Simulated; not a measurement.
# GaF: results and run times by method

GaF has 2 atoms, and is taken here as neutral and with spin multiplicity 5, which need not be its ground state. A run at the CCSDT(Q)/cc-pVTZ level (73 basis functions) took 1.9 min, on 1 thread of an Arm Neoverse V1. Every run below took under five minutes.

Neighbour distances: Ga–F 1.76 Å. Single points, run with an electronic-structure code. Each run used 1 thread of an Arm Neoverse V1.

| Method | Basis | Energy (hartree) | Correlation energy (hartree) | Dipole (D) | Wall time | Notes |
| --- | --- | --- | --- | --- | --- | --- |
| BLYP | cc-pVTZ (73 functions) | −2024.44879 | – | – | 5.5 s | unrestricted |
| PBE | cc-pVTZ (73 functions) | −2024.00458 | – | – | 2.6 s | unrestricted |
| r²SCAN | cc-pVTZ (73 functions) | −2024.35788 | – | 2.26 | 6.0 s | unrestricted; also forces |
| HF | cc-pVTZ (73 functions) | −2022.50441 | – | – | 1.8 s | unrestricted |
| B3LYP | cc-pVTZ (73 functions) | −2024.44290 | – | – | 2.2 s | unrestricted |
| HSE06 | cc-pVTZ (73 functions) | −2024.05539 | – | – | 2.6 s | unrestricted |
| ωB97M-V | cc-pVTZ (73 functions) | −2024.27099 | – | 2.29 | 22 s | unrestricted; also forces |
| B2PLYP | cc-pVTZ (73 functions) | −2023.93776 | – | – | 4.3 s | 15 frozen orbitals; unrestricted |
| RPA@PBE | cc-pVTZ (73 functions) | −2022.86851 | −0.39590 | – | 4.8 s | 15 frozen orbitals; unrestricted |
| FIC-NEVPT4(SD)(4,6) | 6-31G (38 functions) | −2022.18511 | – | – | 7.5 s | frozen core; restricted open-shell |
| CCSD(T) | cc-pVTZ (73 functions) | −2022.73839 | −0.23399 | – | 18 s | 15 frozen orbitals; unrestricted; also forces |
| CCSDT(Q) | cc-pVTZ (73 functions) | −2022.73883 | −0.23442 | – | 1.9 min | 15 frozen orbitals; unrestricted |

No ratio to PBE/cc-pVTZ is drawn for the higher levels, because of different settings or searches for a lower state. CCSDT(Q)/cc-pVTZ lies 0.44 millihartree below CCSD(T)/cc-pVTZ.

The CCSDT(Q)/cc-pVTZ run was launched with `dft run in.yaml --threads 1 --pin off --events-out ev --progress --plain --max-ram 2393MiB`.

Times are wall-clock times, each measured once on a host shared with other jobs, which makes it rough. The times of the program are those of a development build of December 2026. Unless noted, its times include a search for a lower state from other starts. Results belong to these settings; their convergence is not shown here.
